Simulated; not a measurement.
# C4H4Cl2O at 2 levels of theory: results, times and hardware

C4H4Cl2O (SMILES O=CC(Cl)=CCCl) has 11 atoms, and is taken here as neutral and with spin multiplicity 1. A run at the r²SCAN-D4/def2-SVP level (126 basis functions) took 2.6 s, on 2 threads of an Intel Xeon at 2.7 GHz. Every run below took under ten seconds.

Neighbour distances: C–Cl 1.73 to 1.79 Å, C–O 1.20 Å, C–C 1.34 to 1.48 Å, C–H 1.08 to 1.10 Å. Single points, computed with an electronic-structure code. Each one ran with 2 threads of an Intel Xeon at 2.7 GHz.

| Method | Basis | Energy (hartree) | Wall time | Notes |
| --- | --- | --- | --- | --- |
| r²SCAN-D4 | def2-SVP (126 functions) | −1149.77455 | 2.6 s | no search from other starts |
| HF | STO-3G (47 functions) | −1134.87975 | 0.57 s |  |

No cost ratio is given, since the runs differ in settings.

The r²SCAN-D4/def2-SVP run was launched with `dft run input.yaml --threads 2 --pin off --max-ram 4350MiB --events-out events.jsonl --progress --plain --runs-dir runs`.

Each time is the wall time of a single run on a shared host, where other jobs can slow it. The times of the program are those of a development build of December 2026. Unless noted, its times include a search for a lower state from other starts. Results belong to these settings; their convergence is not shown here.
